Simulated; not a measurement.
# Ba8Hf8O25 at 2 levels of theory: results, times and hardware

The system is a supercell of composition Ba8Hf8O25 with a charge of −2 per cell. A run at the HSE06 level (41 atoms, 1×1×1 shifted k mesh) took 11 s, on one NVIDIA GB200 GPU and 8 threads of an Arm Neoverse V2. Every run below took under a minute.

Cell: 41 atoms, edges of 8.315 Å, angles of 90°, 14.02 Å³ per atom. Single point with forces, populations and analysis of states, computed with an electronic-structure code. Settings: plane waves to 420 eV with PAW; a 1×1×1 shifted k mesh; no spin polarisation; symmetry off. HSE06 took 11 s on one NVIDIA GB200 GPU and 8 threads of an Arm Neoverse V2. Result: gap 4.83 eV, largest force 0.091 eV/Å.

Starting cell: 41 atoms, edges of 8.315 Å, angles of 90°, 14.02 Å³ per atom. Its atoms' positions may differ from those above. Relaxation of the atoms, computed with an electronic-structure code. Further output: populations. Settings: plane waves to 420 eV with PAW; a 1×1×1 shifted k mesh; no spin polarisation; symmetry off. PBEsol took 5.7 s on one NVIDIA GB200 GPU and 8 threads of an Arm Neoverse V2. Result: gap 3.22 eV.

The HSE06 run was launched with `dft run in.yaml --threads 8 --pin off --max-ram 118750MiB --runs-dir r --events-out ev --progress --plain --backend cuda --devices 0, --max-vram 170GiB`.

Times are wall-clock times, each measured once on a host shared with other jobs, which makes it rough. Other jobs may have used the GPU too. The program was a development build of December 2026, and later builds may differ in speed. Gaps lie between the cell's highest filled and lowest empty level on the k mesh. The 1×1×1 mesh is coarse, and a denser one would cost more. The results hold for the settings shown, and need not be converged.
